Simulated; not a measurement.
# How long does CCSD(T) take for CH5GaGeO?

CH5GaGeO has 9 atoms, and is taken here as neutral and with spin multiplicity 1. A run at the CCSD(T)/def2-SVP level (117 basis functions) took 16 s, on 2 threads of an Arm Neoverse V2.

Neighbour distances include: Ge–O 1.78 Å, Ga–O 1.78 Å, Ge–C 2.00 Å, Ga–H 1.56 Å. Single points, run with an electronic-structure code. Each run used 2 threads of an Arm Neoverse V2.

| Method | Basis | Energy (hartree) | Correlation energy (hartree) | Wall time | Notes |
| --- | --- | --- | --- | --- | --- |
| MP2 | def2-TZVPP (228 functions) | −4115.21092 | −0.87866 | 5.7 s | 20 frozen orbitals |
| CCSD(T) | def2-SVP (117 functions) | −4114.47758 | −0.79827 | 16 s | 20 frozen orbitals |

No ratio is drawn from the two times, since the runs differ in settings.

Another geometry was used too. Neighbour distances include: Ge–O 1.79 Å, Ga–O 1.73 Å, Ge–C 2.04 Å, Ga–H 1.55 Å. Single point, computed with an electronic-structure code. Settings: def2-SVP (117 functions); no search from other starts. r²SCAN-D4 took 2.0 s on 2 threads of an Arm Neoverse V2. Result: energy −4117.53970 hartree.

The CCSD(T)/def2-SVP run was launched with `dft run input.yaml --threads 2 --pin off --max-ram 4350MiB --events-out events.jsonl --progress --plain --runs-dir runs`.

Each time is the wall time of a single run on a host shared with other jobs, which makes it rough. The times of the program are those of a development build of December 2026. Unless noted, its times include a search for a lower state from other starts. Results belong to these settings; their convergence is not shown here.
